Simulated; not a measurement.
# CH13FOSi4Zn: results and run times by method

CH13FOSi4Zn has 21 atoms, and is taken here as neutral and with spin multiplicity 1. A run at the CCSD(T)/def2-TZVPP level (507 basis functions) needed 82 s, on one NVIDIA H100 GPU and 4 threads of an AMD EPYC 7R13 (Zen 3). Every run below took under five minutes.

Neighbour distances include: Zn–F 2.01 Å, Zn–O 1.78 Å, Zn–C 2.10 Å, Si–Si 2.35 Å. The geometry comes from a search for a transition state. Single points, run with an electronic-structure code.

| Method | Basis | Energy (hartree) | Correlation energy (hartree) | HOMO–LUMO gap (eV) | Wall time | Hardware | Notes |
| --- | --- | --- | --- | --- | --- | --- | --- |
| BLYP-D4 | def2-TZVPP (507 functions) | −3158.57349 | – | – | 9.0 s | 1 × NVIDIA H100 + 4 threads, AMD EPYC 7R13 (Zen 3) |  |
| PBE-D4 | def2-TZVPP (507 functions) | −3157.43156 | – | – | 8.0 s | 1 × NVIDIA H100 + 4 threads, AMD EPYC 7R13 (Zen 3) |  |
| B97M-V | def2-TZVPP (507 functions) | −3157.81790 | – | – | 11 s | 1 × NVIDIA H100 + 4 threads, AMD EPYC 7R13 (Zen 3) |  |
| r²SCAN-D4 | def2-TZVPP (507 functions) | −3158.31044 | – | – | 11 s | 1 × NVIDIA H100 + 4 threads, AMD EPYC 7R13 (Zen 3) |  |
| HF | STO-3G (82 functions) | −3116.45522 | – | – | 2.1 s | 4 threads, AMD EPYC 7R13 (Zen 3) |  |
| B3LYP-D4 | def2-TZVPP (507 functions) | −3158.70438 | – | – | 10 s | 1 × NVIDIA H100 + 4 threads, AMD EPYC 7R13 (Zen 3) |  |
| PBE0-D4 | def2-TZVPP (507 functions) | −3157.57391 | – | 5.68 | 8.5 s | 1 × NVIDIA H100 + 4 threads, AMD EPYC 7R13 (Zen 3) |  |
| ωB97M-V | def2-TZVPP (507 functions) | −3158.23828 | – | – | 9.5 s | 1 × NVIDIA H100 + 4 threads, AMD EPYC 7R13 (Zen 3) |  |
| PBE-QIDH | def2-TZVPP (507 functions) | −3156.94278 | – | – | 8.0 s | 1 × NVIDIA H100 + 4 threads, AMD EPYC 7R13 (Zen 3) | 32 frozen orbitals |
| MP2 | def2-QZVPP (941 functions) | −3155.35568 | −1.84391 | – | 20 s | 1 × NVIDIA H100 + 4 threads, AMD EPYC 7R13 (Zen 3) | 32 frozen orbitals |
| RPA@PBE | def2-TZVPP (507 functions) | −3156.01046 | −2.74032 | – | 6.0 s | 1 × NVIDIA H100 + 4 threads, AMD EPYC 7R13 (Zen 3) | 32 frozen orbitals |
| CCSD(T) | def2-TZVPP (507 functions) | −3155.24386 | −1.82158 | – | 82 s | 1 × NVIDIA H100 + 4 threads, AMD EPYC 7R13 (Zen 3) | 32 frozen orbitals |

No ratio to PBE-D4/def2-TZVPP is drawn for the higher levels, because of different settings or a GPU on a shared host.

The CCSD(T)/def2-TZVPP run was launched with `dft run in.yaml --threads 4 --pin off --events-out ev --progress --plain --max-ram 66560MiB --backend cuda --devices 0, --max-vram 37GiB`.

Each time is the wall time of a single run on a shared host, where other jobs can slow it. Other jobs may have used the GPU too. The times of the program are those of a development build of December 2026. Unless noted, its times include a search for a lower state from other starts. Results belong to these settings; their convergence is not shown here.
